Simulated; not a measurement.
# CH5ClOSeSi at 2 levels of theory: results, times and hardware

CH5ClOSeSi (SMILES OC[SiH](Cl)[SeH]) has 10 atoms, and is taken here as neutral and with spin multiplicity 3, which need not be its ground state. A run at the HSE06/pcseg-2 level (241 basis functions) finished in 73 s, on 4 threads of an Arm Neoverse V1. Every run below took under five minutes.

Neighbour distances include: Si–Se 2.27 Å, Si–Cl 2.05 Å, Si–C 1.89 Å, C–O 1.42 Å. Single points, computed with an electronic-structure code. Hardware for each run: 4 threads of an Arm Neoverse V1.

| Method | Basis | Energy (hartree) | Dipole (D) | Wall time | Notes |
| --- | --- | --- | --- | --- | --- |
| HSE06 | pcseg-2 (241 functions) | −3266.89358 | 2.46 | 73 s | restricted open-shell; also forces |
| ωB97X | ANO-RCC-VTZP (241 functions) | −3298.02864 | – | 1.7 min | unrestricted |

No cost ratio is given, since the runs differ in settings.

The HSE06/pcseg-2 run was launched with `dft run in.yaml --threads 4 --pin off --events-out ev --progress --plain --max-ram 10444MiB`.

Each time is the wall time of a single run on a host shared with other jobs, which makes it rough. The program was a development build of December 2026, and later builds may differ in speed. Unless noted, its times include a search for a lower state from other starts. Results belong to these settings; their convergence is not shown here.
